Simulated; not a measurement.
# What r²SCAN and PBE0 cost for C6H9NO

C6H9NO (SMILES C#CC1COC(N)C1) has 17 atoms, and is taken here as neutral and with spin multiplicity 3, which need not be its ground state. A run at the PBE0/def2-SVPD level (235 basis functions) needed 75 s, on 2 threads of an Intel Xeon at 2.7 GHz. Every run below took under five minutes.

Neighbour distances include: C–O 1.41 to 1.45 Å, C–N 1.43 Å, C–C 1.22 to 1.54 Å, N–H 1.02 Å. Single point, computed with an electronic-structure code. Settings: def2-SVPD (235 functions); unrestricted. PBE0 took 75 s on 2 threads of an Intel Xeon at 2.7 GHz. Result: energy −363.08960 hartree.

Another geometry was used too. Neighbour distances include: C–O 1.41 to 1.43 Å, C–N 1.44 Å, C–C 1.20 to 1.54 Å, N–H 1.01 to 1.02 Å. Single point, run with an electronic-structure code. Settings: def2-SVP (157 functions); unrestricted; no search from other starts. r²SCAN-D4 took 15 s on 2 threads of an Arm Neoverse V2. Result: energy −363.26529 hartree.

The PBE0/def2-SVPD run was launched with `dft run input.yaml --threads 2 --pin off --max-ram 5220MiB --events-out events.jsonl --progress --plain --runs-dir runs`.

Each time is the wall time of a single run on a host shared with other jobs, which makes it rough. The times of the program are those of a development build of December 2026. Unless noted, its times include a search for a lower state from other starts. The results hold for the settings shown, and need not be converged.
